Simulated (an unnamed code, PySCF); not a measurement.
# The cost of calculations on C5H7BGe

C5H7BGe (SMILES C#[C][GeH2][BH]C1=CC1) has 14 atoms, and is taken here as neutral and with spin multiplicity 1.

Neighbour distances include: Ge–C 1.90 Å, B–Ge 2.02 Å, C–C 1.20 to 1.54 Å, B–C 1.49 Å. Single points, run with the unnamed code. Each one ran with 4 threads of an Arm Neoverse V1.
- r²SCAN-D4 (def2-SVP, 151 functions; no search from other starts): 2.0 s; energy −2295.84660 hartree
- HF (STO-3G, 55 functions): 0.24 s; energy −2267.04491 hartree

No cost ratio is given, since the runs differ in settings.

Another geometry was used too. Neighbour distances include: Ge–C 1.90 Å, B–Ge 2.02 Å, C–C 1.20 to 1.55 Å, B–C 1.48 Å. NMR calculation with field gradients and a triplet excitation, run with PySCF 2.14.0 (with in-house routines). Settings: pcSseg-1 (178 functions); density fitting; PBE0. Result: mean C shielding 87.8 ppm, mean H shielding 27.02 ppm, HOMO–LUMO gap 4.76 eV.

The r²SCAN-D4/def2-SVP run was launched with `dft run input.yaml --threads 4 --pin off --max-ram 7830MiB --events-out events.jsonl --progress --plain --runs-dir runs`.

Each time is the wall time of a single run on a shared host, where other jobs can slow it. The times of the unnamed code are those of a development build of December 2026. Unless noted, its times include a search for a lower state from other starts. The results hold for the settings shown, and need not be converged.
